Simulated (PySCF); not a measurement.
# C8H12: results and run times by method

C8H12 (SMILES C=C=CC(C)=CCC) has 20 atoms, and is taken here as neutral and with spin multiplicity 1. An NMR calculation at the PBE0/pcSseg-1 level (196 basis functions) needed 30 s in PySCF, on 1 thread of an Arm Neoverse V1.

Neighbour distances: C–C 1.29 to 1.53 Å, C–H 1.08 to 1.09 Å. NMR calculations, run with PySCF 2.14.0 (with in-house routines). Settings: pcSseg-1 (196 functions); density fitting. Hardware for each run: 1 thread of an Arm Neoverse V1.
- LDA: 35 s; mean C shielding 88.2 ppm, mean H shielding 28.26 ppm, HOMO–LUMO gap 3.90 eV
- PBE0 (also field gradients): 30 s; mean C shielding 93.9 ppm, mean H shielding 28.74 ppm, HOMO–LUMO gap 5.83 eV
- mPW1PW91 (also field gradients): 30 s; mean C shielding 92.9 ppm, mean H shielding 28.80 ppm, HOMO–LUMO gap 5.83 eV

No ratio to LDA is drawn for PBE0 or mPW1PW91, since the runs differ in settings.

Each time is the wall time of a single run on a shared host, where other jobs can slow it. Results belong to these settings; their convergence is not shown here.
